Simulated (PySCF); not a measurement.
The cost of calculations on C6H10OSe

C6H10OSe (SMILES O=C1CCCC([SeH])C1) has 18 atoms, and is taken here as neutral and with spin multiplicity 1. A run at the B3LYP/def2-SVP level (180 basis functions) needed 13 s in PySCF, on 1 thread of an Intel Xeon Platinum 8581C (Emerald Rapids). Every run below took under a minute.

Neighbour distances include: C–Se 2.01 Å, C–O 1.20 Å, C–C 1.51 to 1.53 Å, Se–H 1.44 Å. NMR calculation, computed with PySCF 2.14.0 (with in-house routines). Settings: pcSseg-1 (210 functions); density fitting; continuum solvent, methanol. WP04 took 33 s on 1 thread of an Intel Xeon Platinum 8581C (Emerald Rapids). Result: mean C shielding 100.5 ppm, mean H shielding 29.61 ppm, HOMO–LUMO gap 4.68 eV.

The geometry is the same as above. Single point, computed with PySCF 2.14.0 (with in-house routines). Settings: def2-SVP (180 functions); density fitting; continuum solvent, methanol. B3LYP took 13 s on 1 thread of an Intel Xeon Platinum 8581C (Emerald Rapids). Result: energy −2710.96142 hartree, HOMO–LUMO gap 5.42 eV, dipole 2.43 D.

Times are wall-clock times, each measured once on a shared host, where other jobs can slow it. Results belong to these settings; their convergence is not shown here.
